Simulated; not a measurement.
# Timings for Al3H3Br6: PBE, PBE0 and more

Al3H3Br6 has 12 atoms, and is taken here with a charge of −1 and with spin multiplicity 2. A run at the PBE0-D4/def2-SVP level (261 basis functions) needed 1.7 min, on 4 threads of an Arm Neoverse V2. Every run below took under five minutes.

Neighbour distances: Al–Br 2.25 Å, Al–H 1.70 to 1.71 Å. Single points, computed with an electronic-structure code. Settings: def2-SVP (261 functions); unrestricted; no search from other starts. Hardware for each run: 4 threads of an Arm Neoverse V2.

| Method | Energy (hartree) | Wall time | Notes |
| --- | --- | --- | --- |
| PBE-D4 | −16169.67702 | 38 s | started from an earlier run |
| HF | −16160.32436 | 49 s | started from an earlier run |
| PBE0-D4 | −16170.29446 | 1.7 min |  |

No ratio to PBE-D4 is drawn for PBE0-D4, since the runs differ in settings. The highest filled level lies above zero in at least one run, where the extra charge is then held only by the finite basis.

The PBE0-D4 run was launched with `dft run in.yaml --threads 4 --pin off --events-out ev --progress --plain --max-ram 6963MiB`.

Times are wall-clock times, each measured once on a host shared with other jobs, which makes it rough. The program was a development build of December 2026, and later builds may differ in speed. Results belong to these settings; their convergence is not shown here.
